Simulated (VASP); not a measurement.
# How long does r²SCAN take for TiNCl?

The system is a periodic cell of composition TiNCl. A run at the r²SCAN level (36 atoms, 3×3×3 k mesh) finished in 8.0 min in VASP, on one NVIDIA H100 GPU and 4 MPI ranks on an AMD EPYC 7R13 (Zen 3). Every run below took under ten minutes.

Cell: 36 atoms, space group Pmmn, edges of 9.774, 7.874 and 7.803 Å, angles of 90°, 16.68 Å³ per atom. Single points with forces, stress and field gradients, run with VASP 6.6.1. Settings: a 3×3×3 k mesh; no spin polarisation. Each run used one NVIDIA H100 GPU and 4 MPI ranks on an AMD EPYC 7R13 (Zen 3).

| Method | Basis | Gap (eV) | Pressure (GPa) | Largest force (eV/Å) | Wall time |
| --- | --- | --- | --- | --- | --- |
| PBEsol | PAW (Cl, N, Ti_sv), 520 eV | 0.55 | −1.5 | 0.642 | 3.5 min |
| r²SCAN | PAW (Cl, N, Ti_sv), 580 eV | 0.92 | 1.0 | 0.451 | 8.0 min |

No cost ratio is given, since the runs differ in settings. The time of r²SCAN includes a first step with PBE, which took 3.3 min. A busy host probably lengthened the runs of PBEsol and r²SCAN.

Each step of the r²SCAN run was launched with `mpirun -np 4 vasp_std > vasp.out`.

Times are wall-clock times, each measured once on a shared host, where other jobs can slow it. Other jobs may have used the GPU too. Gaps are read on the k mesh, which can miss the band edges. Results belong to these settings; their convergence is not shown here.
